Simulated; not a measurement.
# Timings for MoHO2ClF2: HF and r²SCAN

MoHO2ClF2 has 7 atoms, and is taken here as neutral and with spin multiplicity 1. A run at the r²SCAN-D4/def2-SVP level (110 basis functions) finished in 3.3 s, on 2 threads of an Arm Neoverse V2. Every run below took under ten seconds.

Neighbour distances: Mo–Cl 2.15 Å, Mo–F 1.76 Å, Mo–O 1.63 to 1.64 Å, F–H 0.95 Å. No bond of normal length joins MoO2ClF and HF, which come within 2.02 Å. Single points, run with an electronic-structure code. Each one ran with 2 threads of an Arm Neoverse V2.
- r²SCAN-D4 (def2-SVP, 110 functions; no search from other starts; core potential): 3.3 s; energy −878.76583 hartree, HOMO–LUMO gap 4.74 eV
- HF (STO-3G, 57 functions): 0.64 s; energy −4735.05963 hartree

No cost ratio is given, since the runs differ in settings.

The r²SCAN-D4/def2-SVP run was launched with `dft run input.yaml --threads 2 --pin off --max-ram 5220MiB --events-out events.jsonl --progress --plain --runs-dir runs`.

Each time is the wall time of a single run on a host shared with other jobs, which makes it rough. The program was a development build of December 2026, and later builds may differ in speed. Unless noted, its times include a search for a lower state from other starts. Results belong to these settings; their convergence is not shown here.
